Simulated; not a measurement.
# C3H11NZr: results and run times by method

C3H11NZr has 16 atoms, and is taken here as neutral and with spin multiplicity 1. A run at the r²SCAN-D4/def2-SVP level (142 basis functions) needed 3.6 s, on 2 threads of an Arm Neoverse V2. Every run below took under ten seconds.

Neighbour distances include: Zr–N 2.05 Å, Zr–C 2.27 to 2.91 Å, C–N 1.45 to 1.46 Å, Zr–H 1.84 to 1.85 Å. Single points, computed with an electronic-structure code. Hardware for each run: 2 threads of an Arm Neoverse V2.
- r²SCAN-D4 (def2-SVP, 142 functions; no search from other starts; core potential): 3.6 s; energy −222.47330 hartree, HOMO–LUMO gap 3.43 eV
- HF (STO-3G, 58 functions): 0.52 s; energy −3675.58329 hartree

No ratio is drawn from the two times, since the runs differ in settings.

The r²SCAN-D4/def2-SVP run was launched with `dft run input.yaml --threads 2 --pin off --max-ram 6090MiB --events-out events.jsonl --progress --plain --runs-dir runs`.

Times are wall-clock times, each measured once on a host shared with other jobs, which makes it rough. The program was a development build of December 2026, and later builds may differ in speed. Unless noted, its times include a search for a lower state from other starts. Results belong to these settings; their convergence is not shown here.
